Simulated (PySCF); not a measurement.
# The cost of calculations on ReO2F2

ReO2F2 has 5 atoms, and is taken here with a charge of −1 and with spin multiplicity 1. A run at the CAM-B3LYP level (88 basis functions) took 3.4 s in PySCF, on 2 threads of an Intel Xeon 6975P-C (Granite Rapids), building on an earlier run.

Neighbour distances: Re–F 1.94 Å, Re–O 1.73 Å. Single points with forces, run with PySCF 2.14.0. Settings: Re def2-SVP with ECP60, O def2-SVP, F def2-SVP (88 functions); density fitting; started from an earlier run. Hardware for each run: 2 threads of an Intel Xeon 6975P-C (Granite Rapids).

| Method | Energy (hartree) | HOMO–LUMO gap (eV) | Wall time |
| --- | --- | --- | --- |
| M06-L | −428.35671 | 2.18 | 4.4 s |
| TPSS | −428.41066 | 2.12 | 4.1 s |
| HF | −425.93844 | 12.08 | 1.2 s |
| CAM-B3LYP | −428.20256 | 6.89 | 3.4 s |

No ratio to M06-L is drawn for CAM-B3LYP, because of a start from an earlier run. The highest filled level lies above zero in at least one run, where the extra charge is then held only by the finite basis.

The CAM-B3LYP run was launched with `OMP_NUM_THREADS=2 python run.py`.

Each time is the wall time of a single run on a shared host, where other jobs can slow it. The results hold for the settings shown, and need not be converged.
